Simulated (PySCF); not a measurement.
# What revPBE and PBE0 cost for C5H7NO2S

C5H7NO2S (SMILES C=CCS(=O)(=O)CC#N) has 16 atoms, and is taken here as neutral and with spin multiplicity 1. An NMR calculation at the PBE0/pcSseg-1 level (195 basis functions) finished in 23 s in PySCF, on 1 thread of an Arm Neoverse V2.

Neighbour distances include: S–O 1.43 Å, C–S 1.83 to 1.86 Å, C–N 1.14 Å, C–C 1.32 to 1.48 Å. NMR calculations, computed with PySCF 2.14.0 (with in-house routines). Settings: density fitting.
- revPBE (pcseg-1, 165 functions; also field gradients): 41 s on 1 thread of an Intel Xeon at 2.6 GHz; mean C shielding 97.4 ppm, mean H shielding 27.10 ppm, HOMO–LUMO gap 5.10 eV
- PBE0 (pcSseg-1, 195 functions): 23 s on 1 thread of an Arm Neoverse V2; mean C shielding 87.6 ppm, mean H shielding 26.84 ppm, HOMO–LUMO gap 7.26 eV

No cost ratio is given, since the runs differ in hardware and settings.

Each time is the wall time of a single run on a host shared with other jobs, which makes it rough. Results belong to these settings; their convergence is not shown here.
